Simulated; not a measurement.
Cu2O at 10 levels of theory: results, times and hardware

Cu2O has 3 atoms, and is taken here with a charge of +1 and with spin multiplicity 2. A run at the CCSD(T)/def2-TZVPP level (159 basis functions) needed 18 s, on 4 threads of an Arm Neoverse V1, building on an earlier run. Every run below took under a minute.

Neighbour distances: Cu–Cu 3.26 Å, Cu–O 1.76 Å. Single points, run with an electronic-structure code. Settings: unrestricted; no search from other starts; started from an earlier run. Each run used 4 threads of an Arm Neoverse V1.

Method      Basis                       Energy (hartree)  Correlation energy (hartree)  Wall time  Notes
PBE-D4      def2-TZVP (121 functions)   −3355.44386       –                             2.3 s
r²SCAN-D4   def2-TZVP (121 functions)   −3355.93667       –                             6.0 s      also forces
HF          def2-TZVP (121 functions)   −3352.52199       –                             1.8 s
BHLYP-D4    def2-TZVP (121 functions)   −3355.84599       –                             7.5 s
r²SCANh-D4  def2-TZVP (121 functions)   −3355.88534       –                             7.0 s
ωB97X-V     def2-TZVP (121 functions)   −3355.64543       –                             11 s
PBE-QIDH    def2-TZVP (121 functions)   −3354.84515       –                             5.5 s      19 frozen orbitals
MP2         def2-TZVP (121 functions)   −3353.53847       −1.01648                      1.8 s      19 frozen orbitals
RPA@PBE     def2-TZVP (121 functions)   −3353.75409       −1.38817                      3.3 s      19 frozen orbitals
CCSD(T)     def2-TZVPP (159 functions)  −3353.61997       −1.09593                      18 s       19 frozen orbitals

No ratio to PBE-D4/def2-TZVP is drawn for the higher levels, because of different settings or a start from an earlier run.

The CCSD(T)/def2-TZVPP run was launched with:
    dft run in.yaml --threads 4 --pin off --events-out ev --progress --plain --max-ram 3916MiB

Each time is the wall time of a single run on a shared host, where other jobs can slow it. The program was a development build of December 2026, and later builds may differ in speed. The results hold for the settings shown, and need not be converged.
